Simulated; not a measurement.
Ga8Al40P48: results and run times by method

The system is an interface cell of composition Ga8Al40P48. A run at the HSE06 level (96 atoms, 2×2×1 k mesh) needed 2.2 min, on one NVIDIA GB300 GPU and 8 threads of an Arm Neoverse V2.

Cell: 96 atoms, edges of 7.736, 7.736 and 32.750 Å, angles of 90°. Single point with forces, populations and analysis of states, computed with an electronic-structure code. Settings: plane waves to 420 eV with PAW; a 2×2×1 k mesh; no spin polarisation. HSE06 took 2.2 min on one NVIDIA GB300 GPU and 8 threads of an Arm Neoverse V2. Result: gap 2.19 eV, largest force 0.098 eV/Å.

Another structure of this composition, at the start: 96 atoms, edges of 7.736, 7.736 and 32.765 Å, angles of 90°. Relaxation of the atoms and part of the cell, run with an electronic-structure code. Further output: populations. Settings: plane waves to 420 eV with PAW; a 3×3×1 k mesh; no spin polarisation. PBEsol took 22 s on one NVIDIA GB300 GPU and 8 threads of an Arm Neoverse V2. Result: gap 1.36 eV.

The HSE06 run was launched with:
    dft run in.yaml --threads 8 --pin off --max-ram 118750MiB --runs-dir r --events-out ev --progress --plain --backend cuda --devices 0,

Times are wall-clock times, each measured once on a host shared with other jobs, which makes it rough. Other jobs may have used the GPU too. The times of the program are those of a development build of December 2026. Gaps lie between the cell's highest filled and lowest empty level on the k mesh. Results belong to these settings; their convergence is not shown here.
